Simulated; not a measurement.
# Timings for Ga4BiAs3: PBEsol and HSE06

The system is a periodic cell of composition Ga4BiAs3. A run at the HSE06+SOC level (64 atoms, 1×1×1 k mesh) finished in 14 min, on one NVIDIA GB300 GPU and 8 threads of an Arm Neoverse V2.

Cell: 64 atoms, space group P1, edges of 11.646 Å, angles of 90°, 24.68 Å³ per atom. Single point with forces, populations and analysis of states, run with an electronic-structure code. Settings: plane waves to 420 eV with PAW; a 1×1×1 k mesh; noncollinear spin. HSE06+SOC took 14 min on one NVIDIA GB300 GPU and 8 threads of an Arm Neoverse V2. Result: largest force 0.477 eV/Å.

At one k point in this cell, the results of HSE06+SOC may be off.

Starting cell: 64 atoms, space group P1, edges of 11.659 Å, angles of 90°, 24.76 Å³ per atom. Relaxation of the atoms and part of the cell, computed with an electronic-structure code. Further output: populations. Settings: plane waves to 420 eV with PAW; a 1×1×1 shifted k mesh; no spin polarisation; symmetry off. PBEsol took 12 s on one NVIDIA GB300 GPU and 8 threads of an Arm Neoverse V2. Result: relaxed volume 24.68 Å³/atom, gap 0.56 eV.

Times are wall-clock times, each measured once on a host shared with other jobs, which makes it rough. Other jobs may have used the GPU too. The times of the program are those of a development build of December 2026. With spin, its times can include a search for a lower state. Gaps are read on the k mesh, which can miss the band edges. Results belong to these settings; their convergence is not shown here.
